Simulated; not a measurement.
# ZnSiH3F: results and run times by method

ZnSiH3F has 6 atoms, and is taken here as neutral and with spin multiplicity 1. A run at the CCSD(T)/def2-TZVPP level (179 basis functions) finished in 53 s, on 2 threads of an Arm Neoverse V2. Every run below took under a minute.

Neighbour distances: Zn–Si 2.33 Å, Zn–F 1.76 Å, Si–H 1.49 Å. Single points, run with an electronic-structure code. Settings: def2-TZVPP (179 functions). Hardware for each run: 2 threads of an Arm Neoverse V2.

| Method | Energy (hartree) | Correlation energy (hartree) | HOMO–LUMO gap (eV) | Wall time | Notes |
| --- | --- | --- | --- | --- | --- |
| PBE-D4 | −2170.10932 | – | – | 1.8 s |  |
| r²SCAN-D4 | −2170.53985 | – | – | 4.5 s |  |
| B3LYP-D4 | −2170.70547 | – | – | 2.6 s |  |
| PBE0-D4 | −2170.15437 | – | 7.52 | 2.9 s |  |
| ωB97M-V | −2170.46914 | – | – | 9.5 s |  |
| CCSD(T) | −2168.89726 | −0.89140 | – | 53 s | 15 frozen orbitals |

With matching settings and hardware, r²SCAN-D4 took about 2.5 times as long as PBE-D4, ωB97M-V about 5.3 times and CCSD(T) about 29 times.

The CCSD(T) run was launched with `dft run in.yaml --threads 2 --pin off --events-out ev --progress --plain --max-ram 4352MiB`.

Each time is the wall time of a single run on a shared host, where other jobs can slow it. The program was a development build of December 2026, and later builds may differ in speed. Unless noted, its times include a search for a lower state from other starts. The results hold for the settings shown, and need not be converged.
